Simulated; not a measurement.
# The cost of calculations on Pb2Te4

Pb2Te4 has 6 atoms, and is taken here as neutral and with spin multiplicity 1. A run at the CCSD(T)/def2-SVP level (156 basis functions) finished in 2.7 min, on 4 threads of an Arm Neoverse V1, building on an earlier run. Every run below took under five minutes.

Neighbour distances: Pb–Te 2.91 to 3.16 Å, Te–Te 2.77 Å. Single points, computed with an electronic-structure code. Settings: no search from other starts; core potential; started from an earlier run. Each one ran with 4 threads of an Arm Neoverse V1.

| Method | Basis | Energy (hartree) | Correlation energy (hartree) | HOMO–LUMO gap (eV) | Dipole (D) | Wall time | Notes |
| --- | --- | --- | --- | --- | --- | --- | --- |
| BLYP-D4 | def2-TZVP (300 functions) | −1457.91703 | – | 1.69 | – | 8.0 s |  |
| PBE-D4 | def2-TZVP (300 functions) | −1458.20277 | – | 1.75 | – | 7.5 s |  |
| r²SCAN-D4 | def2-TZVP (300 functions) | −1458.73576 | – | 1.99 | – | 17 s |  |
| B3LYP-D4 | def2-TZVP (300 functions) | −1458.64223 | – | 2.88 | – | 17 s |  |
| HSE06-D4 | def2-TZVP (300 functions) | −1458.18910 | – | 2.52 | – | 19 s |  |
| PBE0-D4 | def2-TZVP (300 functions) | −1458.19499 | – | 3.25 | 3.01 | 27 s | also forces |
| MP2 | def2-TZVP (300 functions) | −1454.58341 | −2.66637 | – | – | 24 s | 24 frozen orbitals |
| RPA@PBE | def2-TZVP (300 functions) | −1455.10029 | −3.27776 | – | – | 36 s | 24 frozen orbitals |
| CCSD(T) | def2-SVP (156 functions) | −1452.59257 | −0.72665 | – | – | 2.7 min | 24 frozen orbitals |

No ratio to PBE-D4/def2-TZVP is drawn for the higher levels, because of different settings or a start from an earlier run.

The CCSD(T)/def2-SVP run was launched with `dft run in.yaml --threads 4 --pin off --events-out ev --progress --plain --max-ram 8704MiB`.

Times are wall-clock times, each measured once on a host shared with other jobs, which makes it rough. The program was a development build of December 2026, and later builds may differ in speed. The results hold for the settings shown, and need not be converged.
